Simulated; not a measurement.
# YTiO3 at 3 levels of theory: results, times and hardware

The system is a crystal of composition YTiO3. A relaxation of cell and atoms at the r²SCAN level (20 atoms, 6×6×8 k mesh) took 4.6 min, on 8 threads of an AMD EPYC 7R43 (Zen 3). Every run below took under five minutes.

Starting cell: 20 atoms, space group Pnma, edges of 5.689, 7.609 and 5.335 Å, angles of 90°, 11.55 Å³ per atom. Relaxations of cell and atoms, run with an electronic-structure code. Further output: fields on a grid. Settings: a 6×6×8 k mesh; no spin polarisation.
- PBE-D3(BJ) (plane waves to 420 eV with PAW (an earlier set)): 3.3 min on 8 threads of an Intel Xeon Platinum 8259CL (Cascade Lake); relaxed volume 11.37 Å³/atom, no gap
- PBEsol (plane waves to 420 eV with PAW (an earlier set)): 3.2 min on 8 threads of an Intel Xeon Platinum 8259CL (Cascade Lake); relaxed volume 11.21 Å³/atom, no gap
- r²SCAN (plane waves to 500 eV with PAW (an earlier set)): 4.6 min on 8 threads of an AMD EPYC 7R43 (Zen 3); relaxed volume 11.41 Å³/atom, no gap

No ratio to PBE-D3(BJ) is drawn for r²SCAN, since the runs differ in hardware and settings.

The r²SCAN run was launched with `dft run input.yaml --threads 8 --pin off --max-ram 22528MiB --backend cpu --events-out ev --progress --plain --runs-dir out`.

Each time is the wall time of a single run on a shared host, where other jobs can slow it. The program was a development build of December 2026, and later builds may differ in speed. The results hold for the settings shown, and need not be converged.
